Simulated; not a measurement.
# Timings for C6H4FNSe: HF and r²SCAN

C6H4FNSe (SMILES CC#Cc1n[se]cc1F) has 13 atoms, and is taken here as neutral and with spin multiplicity 1. A run at the r²SCAN-D4/def2-SVP level (164 basis functions) took 2.2 s, on 4 threads of an Arm Neoverse V2. Every run below took under ten seconds.

Neighbour distances include: N–Se 1.77 Å, C–Se 1.84 Å, C–F 1.34 Å, C–N 1.31 Å. Single points, run with an electronic-structure code. Each run used 4 threads of an Arm Neoverse V2.
- r²SCAN-D4 (def2-SVP, 164 functions; no search from other starts): 2.2 s; energy −2786.30835 hartree
- HF (STO-3G, 62 functions): 0.30 s; energy −2751.97987 hartree

No ratio is drawn from the two times, since the runs differ in settings.

The r²SCAN-D4/def2-SVP run was launched with `dft run input.yaml --threads 4 --pin off --max-ram 7830MiB --events-out events.jsonl --progress --plain --runs-dir runs`.

Times are wall-clock times, each measured once on a shared host, where other jobs can slow it. The times of the program are those of a development build of December 2026. Unless noted, its times include a search for a lower state from other starts. The results hold for the settings shown, and need not be converged.
